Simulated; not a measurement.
# Al2BH4 at 6 levels of theory: results, times and hardware

Al2BH4 has 7 atoms, and is taken here as neutral and with spin multiplicity 2. A run at the CCSD(T)/def2-TZVPP level (171 basis functions) needed 50 s, on 2 threads of an Arm Neoverse V2. Every run below took under a minute.

Neighbour distances: Al–B 2.08 Å, Al–H 1.59 Å. Single points, run with an electronic-structure code. Settings: def2-TZVPP (171 functions); unrestricted. Each one ran with 2 threads of an Arm Neoverse V2.

| Method | Energy (hartree) | Correlation energy (hartree) | Wall time | Notes |
| --- | --- | --- | --- | --- |
| PBE-D4 | −511.67335 | – | 4.9 s |  |
| r²SCAN-D4 | −511.92242 | – | 13 s |  |
| B3LYP-D4 | −512.06424 | – | 5.5 s |  |
| PBE0-D4 | −511.73020 | – | 6.0 s |  |
| ωB97M-V | −511.93564 | – | 20 s |  |
| CCSD(T) | −511.04858 | −0.28427 | 50 s | 11 frozen orbitals |

No ratio to PBE-D4 is drawn for the higher levels, because of different settings or searches for a lower state.

The CCSD(T) run was launched with `dft run in.yaml --threads 2 --pin off --events-out ev --progress --plain --max-ram 4352MiB`.

Times are wall-clock times, each measured once on a shared host, where other jobs can slow it. The times of the program are those of a development build of December 2026. Unless noted, its times include a search for a lower state from other starts. The results hold for the settings shown, and need not be converged.
